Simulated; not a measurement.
# C8H18AlN at 8 levels of theory: results, times and hardware

C8H18AlN has 28 atoms, and is taken here as neutral and with spin multiplicity 1. A run at the RPA@PBE/def2-SVP level (234 basis functions) needed 7.0 s, on 6 threads of an Arm Neoverse V2, building on an earlier run. Every run below took under a minute.

Neighbour distances: Al–C 1.99 to 2.13 Å, C–N 1.16 to 1.41 Å, C–C 1.53 Å, C–H 1.10 to 1.11 Å. Single points, run with an electronic-structure code. Settings: no search from other starts. Hardware for each run: 6 threads of an Arm Neoverse V2.

| Method | Basis | Energy (hartree) | Correlation energy (hartree) | HOMO–LUMO gap (eV) | Dipole (D) | Wall time | Notes |
| --- | --- | --- | --- | --- | --- | --- | --- |
| PBE-D4 | def2-SVP (234 functions) | −611.86298 | – | 3.13 | – | 2.5 s | started from an earlier run |
| r²SCAN-D4 | def2-TZVP (424 functions) | −612.73450 | – | 3.51 | 6.80 | 11 s | started from an earlier run; also forces |
| HF | 6-31G (130 functions) | −609.58761 | – | 12.30 | – | 0.95 s |  |
| B3LYP-D4 | 6-31G (130 functions) | −612.78874 | – | 4.92 | – | 2.0 s |  |
| PBE0-D4 | def2-SVP (234 functions) | −611.95178 | – | 5.32 | – | 4.2 s | started from an earlier run |
| B2GP-PLYP | def2-SVP (234 functions) | −611.80283 | – | – | – | 11 s | 14 frozen orbitals; unrestricted |
| MP2 | def2-SVP (234 functions) | −610.79258 | −1.36255 | – | – | 3.6 s | 14 frozen orbitals; started from an earlier run |
| RPA@PBE | def2-SVP (234 functions) | −611.63361 | −2.28110 | – | – | 7.0 s | 14 frozen orbitals; started from an earlier run |

No ratio to PBE-D4/def2-SVP is drawn for the higher levels, because of different settings or a start from an earlier run.

The RPA@PBE/def2-SVP run was launched with `dft run in.yaml --threads 6 --pin off --events-out ev --progress --plain --max-ram 7833MiB`.

Times are wall-clock times, each measured once on a host shared with other jobs, which makes it rough. The times of the program are those of a development build of December 2026. Results belong to these settings; their convergence is not shown here.
